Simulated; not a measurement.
# The cost of calculations on Au4Se2

Au4Se2 has 6 atoms, and is taken here with a charge of −1 and with spin multiplicity 2. A run at the RPA@PBE/def2-TZVPD level (286 basis functions) finished in 26 s, on 4 threads of an Intel Xeon Platinum 8488C (Sapphire Rapids), building on an earlier run. Every run below took under five minutes.

Neighbour distances: Au–Au 2.64 to 2.98 Å, Au–Se 2.43 to 2.45 Å. Single points, run with an electronic-structure code. Settings: def2-TZVPD (286 functions); unrestricted; no search from other starts; core potential; started from an earlier run. Hardware for each run: 4 threads of an Intel Xeon Platinum 8488C (Sapphire Rapids).

| Method | Energy (hartree) | Correlation energy (hartree) | Wall time | Notes |
| --- | --- | --- | --- | --- |
| PBE-D4 | −5345.86699 | – | 9.5 s | also forces |
| r²SCAN-D4 | −5346.61868 | – | 18 s |  |
| HF | −5339.09346 | – | 26 s |  |
| PBE0-D4 | −5345.80657 | – | 21 s |  |
| PBE-QIDH | −5344.41313 | – | 59 s | 18 frozen orbitals |
| MP2 | −5341.46855 | −2.37509 | 34 s | 18 frozen orbitals |
| RPA@PBE | −5342.03251 | −3.09955 | 26 s | 18 frozen orbitals |

No ratio to PBE-D4 is drawn for the higher levels, since the runs differ in settings.

The RPA@PBE run was launched with `dft run in.yaml --threads 4 --pin off --events-out ev --progress --plain --max-ram 4787MiB`.

Times are wall-clock times, each measured once on a host shared with other jobs, which makes it rough. The times of the program are those of a development build of December 2026. The results hold for the settings shown, and need not be converged.
